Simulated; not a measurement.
# How long does r²SCAN take for C4H7BN2?

C4H7BN2 (SMILES Bc1cc(C)[nH]n1) has 14 atoms, and is taken here as neutral and with spin multiplicity 1. A run at the r²SCAN-D4/def2-SVP level (133 basis functions) took 3.6 s, on 2 threads of an Arm Neoverse V2. Every run below took under ten seconds.

Neighbour distances include: N–N 1.32 Å, C–N 1.34 to 1.36 Å, C–C 1.37 to 1.49 Å, B–C 1.53 Å. Single points, computed with an electronic-structure code. Each one ran with 2 threads of an Arm Neoverse V2.

| Method | Basis | Energy (hartree) | HOMO–LUMO gap (eV) | Wall time | Notes |
| --- | --- | --- | --- | --- | --- |
| r²SCAN-D4 | def2-SVP (133 functions) | −290.57411 | 4.13 | 3.6 s | no search from other starts |
| HF | STO-3G (42 functions) | −285.51660 | – | 0.24 s |  |

No cost ratio is given, since the runs differ in settings.

The r²SCAN-D4/def2-SVP run was launched with `dft run input.yaml --threads 2 --pin off --max-ram 5220MiB --events-out events.jsonl --progress --plain --runs-dir runs`.

Times are wall-clock times, each measured once on a shared host, where other jobs can slow it. The times of the program are those of a development build of December 2026. Unless noted, its times include a search for a lower state from other starts. The results hold for the settings shown, and need not be converged.
